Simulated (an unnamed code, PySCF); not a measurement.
CH2BF3 at 13 levels of theory: results, times and hardware

CH2BF3 (SMILES BC(F)(F)F) has 7 atoms, and is taken here as neutral and with spin multiplicity 1.

Neighbour distances: C–F 1.34 to 1.36 Å, B–C 1.60 Å, B–H 1.19 Å. Single points, run with the unnamed code. Settings: def2-SVP (80 functions). Hardware for each run: 1 thread of an Arm Neoverse V2.

Method    Energy (hartree)  Correlation energy (hartree)  HOMO–LUMO gap (eV)  Wall time  Notes
PBE       −363.00306        –                             4.55                4.2 s
revPBE    −363.25545        –                             4.63                4.2 s
r²SCAN    −363.20931        –                             5.37                8.7 s
HF        −361.72275        –                             15.51               1.6 s
B3LYP     −363.38056        –                             6.84                5.4 s
HSE06     −362.99780        –                             6.54                5.4 s
ωB97M-V   −363.27209        –                             11.82               55 s
PBE-QIDH  −362.87669        –                             –                   7.5 s      5 frozen orbitals
MP2       −362.47924        −0.75650                      –                   1.9 s      5 frozen orbitals
RPA@PBE   −362.82540        −1.15186                      –                   8.1 s      5 frozen orbitals
CCSD(T)   −362.52231        −0.79956                      –                   20 s       5 frozen orbitals

At the same numerical settings on the same kind of machine, PBE-QIDH took about 1.8 times as long as PBE, MP2 about 0.46 times and RPA@PBE about 1.9 times. A ratio under one can come from fewer iterations or a quieter host. No ratio to PBE is drawn for CCSD(T), since the runs differ in settings. MP2 gives 95 % of the correlation energy of CCSD(T).

The geometry is the same as above. Single points, run with PySCF 2.14.0.

Method      Basis                      Energy (hartree)  Correlation energy (hartree)  HOMO–LUMO gap (eV)  Dipole (D)  Notes
BLYP        def2-SVPD (125 functions)  −363.35255        –                             4.82                1.78        also forces
HF          cc-pVTZ (178 functions)    −362.15112        –                             15.30               2.19        also forces
B3LYP       6-31G* (79 functions)      −363.65135        –                             6.85                1.57        Cartesian functions; also forces
MP2         cc-pVTZ (178 functions)    −363.15372        −1.00261                      –                   –           5 frozen orbitals; also forces
G₀W₀@SVWN5  pc-2 (178 functions)       –                 –                             11.73               –
CCSD(T)     6-311+G** (122 functions)  −362.99576        −0.88018                      –                   –           5 frozen orbitals

The GW gap is that between quasiparticle levels.

The CCSD(T)/6-311+G** run was launched with:
    OMP_NUM_THREADS=1 python run.py

Each time is the wall time of a single run on a host shared with other jobs, which makes it rough. The unnamed code was a development build of December 2026, and later builds may differ in speed. Unless noted, its times include a search for a lower state from other starts. Results belong to these settings; their convergence is not shown here.
